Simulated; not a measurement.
# CuGa64O96 at 3 levels of theory: results, times and hardware

The system is a supercell of composition CuGa64O96. A run at the HSE06 level (161 atoms, 1×1×1 k mesh) finished in 70 s, on one NVIDIA H100 GPU and 4 threads of an AMD EPYC 7R13 (Zen 3).

Cell: 161 atoms, edges of 12.456, 12.333 and 11.754 Å, angles of 90°, 103.7° and 90°, 10.90 Å³ per atom. Single points with forces, computed with an electronic-structure code. Settings: spin-polarised; total moment held. Each one ran with one NVIDIA H100 GPU and 4 threads of an AMD EPYC 7R13 (Zen 3).

| Method | Basis | k mesh | Gap (eV) | Largest force (eV/Å) | Net moment (μB) | Wall time |
| --- | --- | --- | --- | --- | --- | --- |
| PBE | PAW (an earlier set), 420 eV | 1×1×1 shifted | 0.02 | 0.061 | 1.00 | 7.5 s |
| r²SCAN | PAW (an earlier set), 500 eV | 1×1×1 | 0.04 | 0.233 | 1.00 | 7.4 s |
| HSE06 | PAW (an earlier set), 420 eV | 1×1×1 | 0.17 | 0.296 | 1.00 | 70 s |

No ratio to PBE is drawn for r²SCAN or HSE06, since the runs differ in settings. At one k point in this cell, the results of HSE06 may be off.

Times are wall-clock times, each measured once on a host shared with other jobs, which makes it rough. Other jobs may have used the GPU too. The times of the program are those of a development build of December 2026. With spin, its times can include a search for a lower state. Gaps lie between the cell's highest filled and lowest empty level on the k mesh. Results belong to these settings; their convergence is not shown here.
